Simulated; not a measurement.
# The cost of calculations on C5H8Ge

C5H8Ge (SMILES CC1=[CH][GeH2][CH]=C1) has 14 atoms, and is taken here as neutral and with spin multiplicity 1. A run at the CCSD(T)/def2-SVP level (142 basis functions) needed 33 s, on 4 threads of an Arm Neoverse V1. Every run below took under a minute.

Neighbour distances: Ge–C 1.95 to 1.96 Å, C–C 1.35 to 1.50 Å, Ge–H 1.54 Å, C–H 1.09 to 1.10 Å. Single points, computed with an electronic-structure code. Each run used 4 threads of an Arm Neoverse V1.
- MP2 (def2-TZVPP, 315 functions; 14 frozen orbitals): 10 s; energy −2270.45753 hartree, correlation energy −1.06697 hartree
- CCSD(T) (def2-SVP, 142 functions; 14 frozen orbitals): 33 s; energy −2269.89800 hartree, correlation energy −0.98267 hartree

No ratio is drawn from the two times, since the runs differ in settings.

Another geometry was used too. Neighbour distances: Ge–C 1.94 to 1.95 Å, C–C 1.34 to 1.49 Å, Ge–H 1.50 Å, C–H 1.08 to 1.09 Å. Single point, computed with an electronic-structure code. Settings: def2-SVP (142 functions); no search from other starts. r²SCAN-D4 took 2.0 s on 4 threads of an Arm Neoverse V1. Result: energy −2271.77456 hartree.

The CCSD(T)/def2-SVP run was launched with `dft run input.yaml --threads 4 --pin off --max-ram 7830MiB --events-out events.jsonl --progress --plain --runs-dir runs`.

Each time is the wall time of a single run on a host shared with other jobs, which makes it rough. The times of the program are those of a development build of December 2026. Unless noted, its times include a search for a lower state from other starts. The results hold for the settings shown, and need not be converged.
